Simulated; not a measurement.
What PBE and r²SCAN cost for SiO2

The system is a crystal of composition SiO2. A relaxation of the atoms at the r²SCAN level (18 atoms, 4×4×4 k mesh) finished in 54 s, on 4 threads of an Arm Neoverse V1. Every run below took under a minute.

Starting cell: 18 atoms, space group I-43m, edges of 7.722 Å, angles of 109.5°, 19.69 Å³ per atom. Relaxations of the atoms, run with an electronic-structure code. Further output: populations, fields on a grid and field gradients. Settings: a 4×4×4 k mesh; no spin polarisation. Hardware for each run: 4 threads of an Arm Neoverse V1.

Method  Basis        Gap (eV)  Wall time
PBE     PAW, 420 eV  5.62      24 s
r²SCAN  PAW, 500 eV  6.35      54 s

No cost ratio is given, since the runs differ in settings.

The r²SCAN run was launched with:
    dft run input.yaml --threads 4 --pin off --max-ram 8192MiB --backend cpu --events-out ev --progress --plain --runs-dir out

Times are wall-clock times, each measured once on a shared host, where other jobs can slow it. The times of the program are those of a development build of December 2026. Gaps are read on the k mesh, which can miss the band edges. The results hold for the settings shown, and need not be converged.
